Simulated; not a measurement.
The cost of calculations on Ni3Sb2

The system is a crystal of composition Ni3Sb2. A relaxation of cell and atoms at the r²SCAN level (5 atoms, 12×12×6 k mesh) took 15 min, on 1 thread of an Arm Neoverse V2.

Starting cell: 5 atoms, space group P-3m1, edges of 3.999, 3.999 and 6.078 Å, angles of 90°, 90° and 120°, 16.84 Å³ per atom. Relaxation of cell and atoms, computed with an electronic-structure code. Settings: plane waves to 500 eV with PAW; a 12×12×6 k mesh; no spin polarisation. r²SCAN took 15 min on 1 thread of an Arm Neoverse V2. Result: relaxed volume 16.18 Å³/atom, no gap.

Starting cell: 5 atoms, space group P-3m1, edges of 4.211, 4.211 and 5.512 Å, angles of 90°, 90° and 120°, 16.93 Å³ per atom. Relaxation of cell and atoms, computed with an electronic-structure code. Settings: plane waves to 420 eV with PAW; a 12×12×8 k mesh; no spin polarisation. PBE took 7.3 min on 1 thread of an Intel Xeon at 2.5 GHz (Skylake/Cascade Lake). Result: relaxed volume 16.79 Å³/atom, no gap.

The r²SCAN run was launched with:
    dft run input.yaml --threads 1 --pin off --max-ram 2560MiB --backend cpu --events-out ev --progress --plain --runs-dir out

Times are wall-clock times, each measured once on a shared host, where other jobs can slow it. The times of the program are those of a development build of December 2026. Results belong to these settings; their convergence is not shown here.
